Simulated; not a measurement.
# How long does HSE06 take for CaHf16Si15O64?

The system is a supercell of composition CaHf16Si15O64. A run at the HSE06 level (96 atoms, 1×1×1 k mesh) took 27 s, on one NVIDIA H100 GPU and 4 threads of an AMD EPYC 7R13 (Zen 3), building on an earlier run.

Cell: 96 atoms, edges of 11.159 Å, angles of 106.9°, 106.9° and 114.8°, 11.07 Å³ per atom. Single points with forces, computed with an electronic-structure code. Settings: a 1×1×1 k mesh; no spin polarisation. Each one ran with one NVIDIA H100 GPU and 4 threads of an AMD EPYC 7R13 (Zen 3).
- PBE (plane waves to 420 eV with PAW (an earlier set); started from an earlier run): 8.6 s; gap 2.92 eV, largest force 0.015 eV/Å
- r²SCAN (plane waves to 500 eV with PAW (an earlier set)): 9.7 s; gap 3.42 eV, largest force 0.348 eV/Å
- HSE06 (plane waves to 420 eV with PAW (an earlier set); started from an earlier run; also populations and analysis of states): 27 s; gap 4.83 eV, largest force 1.007 eV/Å

No ratio to PBE is drawn for r²SCAN or HSE06, since the runs differ in settings. From PBE to HSE06 the gap goes from 2.92 to 4.83 eV.

Each time is the wall time of a single run on a host shared with other jobs, which makes it rough. Other jobs may have used the GPU too. The program was a development build of December 2026, and later builds may differ in speed. Gaps lie between the cell's highest filled and lowest empty level on the k mesh. The 1×1×1 mesh is coarse, and a denser one would cost more. The results hold for the settings shown, and need not be converged.
